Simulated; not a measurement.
# Rb2H3 at 6 levels of theory: results, times and hardware

Rb2H3 has 5 atoms, and is taken here with a charge of −1 and with spin multiplicity 1. A run at the CCSD(T)/def2-TZVPPD level (131 basis functions) finished in 7.5 s, on 4 threads of an Arm Neoverse V1, building on an earlier run. Every run below took under ten seconds.

Neighbour distances: Rb–Rb 3.43 Å, Rb–H 2.78 to 2.79 Å. Single points, computed with an electronic-structure code. Settings: no search from other starts; core potential; started from an earlier run. Each one ran with 4 threads of an Arm Neoverse V1.

| Method | Basis | Energy (hartree) | Correlation energy (hartree) | HOMO–LUMO gap (eV) | Wall time | Notes |
| --- | --- | --- | --- | --- | --- | --- |
| LDA | def2-TZVPD (93 functions) | −49.68489 | – | 1.36 | 0.50 s |  |
| PBE-D4 | def2-TZVPD (93 functions) | −49.91379 | – | 1.27 | 0.90 s | also forces |
| r²SCAN-D4 | def2-TZVPD (93 functions) | −49.94185 | – | 1.68 | 1.6 s |  |
| PBE0-D4 | def2-TZVPD (93 functions) | −49.91251 | – | 2.44 | 0.90 s |  |
| ωB97X-V | def2-TZVPD (93 functions) | −49.90402 | – | 5.03 | 4.3 s |  |
| CCSD(T) | def2-TZVPPD (131 functions) | −49.56484 | −0.32392 | – | 7.5 s | no frozen orbitals |

No ratio to PBE-D4/def2-TZVPD is drawn for the higher levels, since the runs differ in settings. The highest filled level lies above zero in at least one run, where the extra charge is then held only by the finite basis.

The CCSD(T)/def2-TZVPPD run was launched with `dft run in.yaml --threads 4 --pin off --events-out ev --progress --plain --max-ram 3916MiB`.

Times are wall-clock times, each measured once on a host shared with other jobs, which makes it rough. The times of the program are those of a development build of December 2026. Results belong to these settings; their convergence is not shown here.
